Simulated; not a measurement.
# What HF and r²SCAN cost for CH8Si2Sn

CH8Si2Sn (SMILES C[SiH2][SnH]=[SiH2]) has 12 atoms, and is taken here as neutral and with spin multiplicity 1. A run at the r²SCAN-D4/def2-SVP level (116 basis functions) needed 1.3 s, on 2 threads of an Intel Xeon 6975P-C (Granite Rapids). Every run below took under ten seconds.

Neighbour distances include: Sn–Si 2.50 to 2.61 Å, Si–C 1.90 Å, Sn–H 1.77 Å, Si–H 1.47 Å. Single points, run with an electronic-structure code. Each run used 2 threads of an Intel Xeon 6975P-C (Granite Rapids).

| Method | Basis | Energy (hartree) | Wall time | Notes |
| --- | --- | --- | --- | --- |
| r²SCAN-D4 | def2-SVP (116 functions) | −835.92930 | 1.3 s | no search from other starts; core potential |
| HF | STO-3G (58 functions) | −6576.49739 | 0.40 s |  |

No cost ratio is given, since the runs differ in settings.

The r²SCAN-D4/def2-SVP run was launched with `dft run input.yaml --threads 2 --pin off --max-ram 4350MiB --events-out events.jsonl --progress --plain --runs-dir runs`.

Each time is the wall time of a single run on a host shared with other jobs, which makes it rough. The program was a development build of December 2026, and later builds may differ in speed. Unless noted, its times include a search for a lower state from other starts. Results belong to these settings; their convergence is not shown here.
